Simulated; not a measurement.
C2H4OSe: results and run times by method

C2H4OSe has 8 atoms, and is taken here with a charge of +1 and with spin multiplicity 2. A run at the CCSD(T)/def2-SVP level (94 basis functions) needed 2.8 min, on 1 thread of an Arm Neoverse V1.

Neighbour distances include: C–Se 1.94 Å, C–O 1.40 to 1.42 Å, C–C 1.46 Å, Se–H 1.47 Å. Single points, computed with an electronic-structure code. Settings: def2-SVP (94 functions); unrestricted. Each run used 1 thread of an Arm Neoverse V1.

Method   Energy (hartree)  Correlation energy (hartree)  Wall time  Notes
PBE      −2554.06291       –                             14 s
revPBE   −2554.36540       –                             15 s
r²SCAN   −2554.50442       –                             34 s
HF       −2551.98507       –                             6.9 s
B3LYP    −2554.62653       –                             20 s
BHLYP    −2554.48462       –                             19 s
PBE0     −2554.13834       –                             21 s
MP2      −2552.65137       −0.66629                      8.4 s      12 frozen orbitals
CCSD(T)  −2552.70325       −0.71817                      2.8 min    12 frozen orbitals

No ratio to PBE is drawn for the higher levels, because of different settings or searches for a lower state. MP2 gives 93 % of the correlation energy of CCSD(T).

The CCSD(T) run was launched with:
    dft run input.yaml --threads 1 --pin off --max-ram 2610MiB --events-out events.jsonl --progress --plain --runs-dir runs

Each time is the wall time of a single run on a host shared with other jobs, which makes it rough. The times of the program are those of a development build of December 2026. Unless noted, its times include a search for a lower state from other starts. The results hold for the settings shown, and need not be converged.
